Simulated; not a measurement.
# How long does CCSD(T) take for ZrHSeF3?

ZrHSeF3 has 6 atoms, and is taken here as neutral and with spin multiplicity 3, which need not be its ground state. A run at the CCSD(T)/def2-SVP level (110 basis functions) took 2.0 min, on 2 threads of an Arm Neoverse V1. Every run below took under five minutes.

Neighbour distances: Zr–Se 2.77 Å, Zr–F 1.90 Å, Zr–H 1.96 Å. Single points, run with an electronic-structure code. Settings: unrestricted; core potential. Each one ran with 2 threads of an Arm Neoverse V1.

| Method | Basis | Energy (hartree) | Correlation energy (hartree) | Wall time | Notes |
| --- | --- | --- | --- | --- | --- |
| MP2 | def2-TZVPP (211 functions) | −2746.97964 | −1.34336 | 27 s | 12 frozen orbitals |
| CCSD(T) | def2-SVP (110 functions) | −2745.99733 | −1.05420 | 2.0 min | 12 frozen orbitals |

No ratio is drawn from the two times, since the runs differ in settings.

Another geometry was used too. Neighbour distances: Zr–Se 2.74 Å, Zr–F 1.87 to 1.88 Å, Zr–H 1.81 Å. Single point, run with an electronic-structure code. Settings: def2-SVP (110 functions); unrestricted; no search from other starts; core potential. r²SCAN-D4 took 7.5 s on 2 threads of an Arm Neoverse V1. Result: energy −2748.27651 hartree.

The CCSD(T)/def2-SVP run was launched with `dft run input.yaml --threads 2 --pin off --max-ram 5220MiB --events-out events.jsonl --progress --plain --runs-dir runs`.

Each time is the wall time of a single run on a shared host, where other jobs can slow it. The program was a development build of December 2026, and later builds may differ in speed. Unless noted, its times include a search for a lower state from other starts. Results belong to these settings; their convergence is not shown here.
